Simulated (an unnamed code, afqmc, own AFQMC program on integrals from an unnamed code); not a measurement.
# How long does CCSD(T) take for C4H2ClS?

C4H2ClS has 8 atoms, and is taken here as neutral and with spin multiplicity 2. A run at the CCSD(T)/def2-TZVPP level (236 basis functions) needed 29 s in the unnamed code, on one NVIDIA H100 GPU and 1 thread of an AMD EPYC 7R13 (Zen 3).

Neighbour distances: C–Cl 1.72 Å, C–S 1.72 to 1.73 Å, C–C 1.35 to 1.41 Å, C–H 1.09 Å. Single points, computed with the unnamed code. Settings: unrestricted. Each run used one NVIDIA H100 GPU and 1 thread of an AMD EPYC 7R13 (Zen 3).

| Method | Basis | Energy (hartree) | Correlation energy (hartree) | Wall time | Notes |
| --- | --- | --- | --- | --- | --- |
| PBE | def2-TZVP (210 functions) | −1011.45226 | – | 5.5 s |  |
| r²SCAN | def2-TZVP (210 functions) | −1011.85892 | – | 5.5 s |  |
| B3LYP | def2-TZVP (210 functions) | −1012.02578 | – | 7.0 s |  |
| PBE0 | def2-TZVP (210 functions) | −1011.52716 | – | 11 s |  |
| ωB97M-V | def2-TZVP (210 functions) | −1011.89778 | – | 16 s |  |
| B2PLYP | def2-TZVP (210 functions) | −1011.60322 | – | 11 s | 14 frozen orbitals |
| MP2 | def2-QZVPP (428 functions) | −1010.68103 | −0.99754 | 19 s | 14 frozen orbitals |
| CCSD(T) | def2-TZVPP (236 functions) | −1010.69162 | −1.03815 | 29 s | 14 frozen orbitals |

No ratio to PBE/def2-TZVP is drawn for the higher levels, because of different settings or searches for a lower state. ⟨S²⟩ of the unrestricted determinant reaches 1.16, against 0.75 for a pure spin state.

The geometry is the same as above. Single point, computed with afqmc (an in-house AFQMC program). Settings: def2-SVP (102 functions); restricted open-shell; 31 correlated electrons; integrals made beforehand. AFQMC/CISD (phaseless, with the CISD trial state; statistical error 0.71 millihartree) result: energy −1010.00612 hartree.

The CCSD(T)/def2-TZVPP run was launched with `dft run in.yaml --threads 1 --pin off --events-out ev --progress --plain --max-ram 16896MiB --backend cuda --devices 0, --max-vram 18GiB`.

Each time is the wall time of a single run on a shared host, where other jobs can slow it. Other jobs may have used the GPU too. The unnamed code was a development build of December 2026, and later builds may differ in speed. Unless noted, its times include a search for a lower state from other starts. The results hold for the settings shown, and need not be converged.
